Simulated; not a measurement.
What LDA and CCSD(T) cost for CH3Cl3SSn

CH3Cl3SSn (SMILES C[S][Sn]([Cl])([Cl])[Cl]) has 9 atoms, and is taken here as neutral and with spin multiplicity 1. A run at the CCSD(T)/def2-SVP level (127 basis functions) took 15 s, on 4 threads of an Arm Neoverse V2. Every run below took under a minute.

Neighbour distances: Sn–Cl 2.30 to 2.31 Å, Sn–S 2.36 Å, C–S 1.82 Å, C–H 1.09 Å. Single points, run with an electronic-structure code. Settings: core potential. Each one ran with 4 threads of an Arm Neoverse V2.

Method      Basis                       Energy (hartree)  Correlation energy (hartree)  HOMO–LUMO gap (eV)  Dipole (D)  Wall time  Notes
LDA         def2-TZVPP (291 functions)  −2026.70642       –                             2.88                –           2.2 s
BLYP-D4     def2-TZVPP (291 functions)  −2033.17883       –                             2.97                –           3.7 s
B97M-V      def2-TZVPP (291 functions)  −2032.79386       –                             3.70                –           17 s
r²SCAN-D4   def2-TZVPP (291 functions)  −2033.19101       –                             3.49                2.82        9.5 s      also forces
HSE06-D4    def2-TZVPP (291 functions)  −2032.58855       –                             4.40                –           8.5 s
PBE0-D4     def2-TZVPP (291 functions)  −2032.62312       –                             5.17                –           8.0 s
r²SCANh-D4  def2-TZVPP (291 functions)  −2033.17195       –                             4.27                –           13 s
PBE-QIDH    def2-TZVPP (291 functions)  −2032.07701       –                             –                   –           12 s       25 frozen orbitals
MP2         def2-TZVPP (291 functions)  −2030.46273       −1.22510                      –                   –           7.0 s      25 frozen orbitals
RPA@PBE     def2-TZVPP (291 functions)  −2031.09197       −1.93805                      –                   –           11 s       25 frozen orbitals
CCSD(T)     def2-SVP (127 functions)    −2029.42059       −0.85394                      –                   –           15 s       25 frozen orbitals

On like hardware and at like settings, PBE-QIDH/def2-TZVPP took about 5.2 times as long as LDA/def2-TZVPP, MP2/def2-TZVPP about 3.2 times and RPA@PBE/def2-TZVPP about 4.8 times. No ratio to LDA/def2-TZVPP is drawn for r²SCAN-D4/def2-TZVPP or CCSD(T)/def2-SVP, since the runs differ in settings.

The CCSD(T)/def2-SVP run was launched with:
    dft run in.yaml --threads 4 --pin off --events-out ev --progress --plain --max-ram 11315MiB

Each time is the wall time of a single run on a shared host, where other jobs can slow it. The program was a development build of December 2026, and later builds may differ in speed. Unless noted, its times include a search for a lower state from other starts. The results hold for the settings shown, and need not be converged.
